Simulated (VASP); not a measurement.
# What RPBE and r²SCAN cost for B4CAs4O

The system is a slab of composition B4CAs4O. A run at the r²SCAN level (10 atoms, 8×8×1 k mesh) finished in 27 min in VASP, with 1 MPI rank on an Intel Xeon Platinum 8488C (Sapphire Rapids).

Cell: 10 atoms, edges of 3.383, 3.383 and 28.522 Å, angles of 90°. Single point with forces and stress, computed with VASP 6.6.1. Settings: plane waves to 580 eV with PAW (As, B, C, O); an 8×8×1 k mesh; no spin polarisation. r²SCAN took 27 min with 1 MPI rank on an Intel Xeon Platinum 8488C (Sapphire Rapids). Result: no gap, largest force 0.856 eV/Å.

The forces show that the atoms are well away from equilibrium. The time of r²SCAN includes a first step with PBE, which took 5.8 min.

Cell: 10 atoms, edges of 3.383, 3.383 and 28.522 Å, angles of 90°. Its atoms' positions may differ from those above. Single point with forces and stress, run with VASP 6.6.1. Settings: plane waves to 520 eV with PAW (As, B, C, O); an 8×8×1 k mesh; no spin polarisation. RPBE took 6.7 min with 1 MPI rank on an Intel Xeon Platinum 8488C (Sapphire Rapids). Result: no gap, largest force 2.497 eV/Å.

The forces show that the atoms are well away from equilibrium.

Each step of the r²SCAN run was launched with `mpirun -np 1 vasp_std > vasp.out`.

Each time is the wall time of a single run on a shared host, where other jobs can slow it. Results belong to these settings; their convergence is not shown here.
